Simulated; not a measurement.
What PBE and CCSD(T) cost for BH2OCl

BH2OCl has 5 atoms, and is taken here as neutral and with spin multiplicity 1. A run at the CCSD(T)/def2-TZVPP level (132 basis functions) took 8.0 s, on 2 threads of an Arm Neoverse V1. Every run below took under ten seconds.

Neighbour distances: B–O 1.20 Å, Cl–H 1.29 Å, B–H 1.17 Å. No bond of normal length joins BHO and HCl, which come within 1.92 Å. Single points, run with an electronic-structure code. Each run used 2 threads of an Arm Neoverse V1.

Method     Basis                       Energy (hartree)  Correlation energy (hartree)  HOMO–LUMO gap (eV)  Wall time  Notes
LDA        def2-TZVPP (132 functions)  −559.24681        –                             –                   0.55 s
PBE-D4     def2-TZVPP (132 functions)  −561.26564        –                             –                   0.75 s
B97M-V     def2-TZVPP (132 functions)  −561.44193        –                             –                   3.2 s
r²SCAN-D4  def2-TZVPP (132 functions)  −561.48759        –                             –                   1.9 s
HF         STO-3G (21 functions)       −553.97096        –                             –                   0.10 s
B3LYP-D4   def2-TZVPP (132 functions)  −561.60450        –                             –                   1.1 s
PBE0-D4    def2-TZVPP (132 functions)  −561.30370        –                             8.03                0.95 s
ωB97M-V    def2-TZVPP (132 functions)  −561.51707        –                             –                   3.3 s
PBE-QIDH   def2-TZVPP (132 functions)  −561.20610        –                             –                   1.6 s      7 frozen orbitals
MP2        def2-QZVPP (244 functions)  −560.91119        −0.57941                      –                   4.2 s      7 frozen orbitals
RPA@PBE    def2-TZVPP (132 functions)  −561.14190        −0.85961                      –                   1.7 s      7 frozen orbitals
CCSD(T)    def2-TZVPP (132 functions)  −560.89392        −0.58030                      –                   8.0 s      7 frozen orbitals

On like hardware and at like settings, PBE-QIDH/def2-TZVPP took about 0.52 times as long as B97M-V/def2-TZVPP, RPA@PBE/def2-TZVPP about 0.54 times and CCSD(T)/def2-TZVPP about 2.5 times. A ratio under one can come from fewer iterations or a quieter host. No ratio to B97M-V/def2-TZVPP is drawn for PBE0-D4/def2-TZVPP or MP2/def2-QZVPP, because of different settings or a very short run.

The CCSD(T)/def2-TZVPP run was launched with:
    dft run in.yaml --threads 2 --pin off --events-out ev --progress --plain --max-ram 4352MiB

Times are wall-clock times, each measured once on a shared host, where other jobs can slow it. The times of the program are those of a development build of December 2026. Unless noted, its times include a search for a lower state from other starts. Results belong to these settings; their convergence is not shown here.
